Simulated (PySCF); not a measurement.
# CH2BN: results and run times by method

The system is CH2BN in a periodic box. A run at the G₀W₀@PBE0 level (5 atoms, 1×1×1 k mesh) needed 21 s in PySCF, on 2 threads of an Intel Xeon at 2.7 GHz, building on an earlier run. Every run below took under a minute.

Cell: 5 atoms, edges of 11.000, 13.000 and 12.000 Å, angles of 90°. Single points, computed with PySCF 2.14.0. Settings: Gaussian basis pob-tzvp-rev2 (all-electron); a 1×1×1 k mesh; no spin polarisation; integrals read from an earlier run. Hardware for each run: 2 threads of an Intel Xeon at 2.7 GHz.
- RPA@PBE (3 frozen bands; time includes a second solve with a finite-size correction): 23 s; correlation energy −3.148 eV/atom
- G₀W₀@PBE0 (3 frozen bands): 21 s; gap 11.80 eV

No cost ratio is given, because of a start from an earlier run. The 11.80 eV of G₀W₀@PBE0 is a quasiparticle gap; its starting point has 6.76 eV.

The G₀W₀@PBE0 run was launched with `OMP_NUM_THREADS=2 python -u run.py > log`.

Times are wall-clock times, each measured once on a host shared with other jobs, which makes it rough. Gaps lie between the cell's highest filled and lowest empty level on the k mesh. Results belong to these settings; their convergence is not shown here.
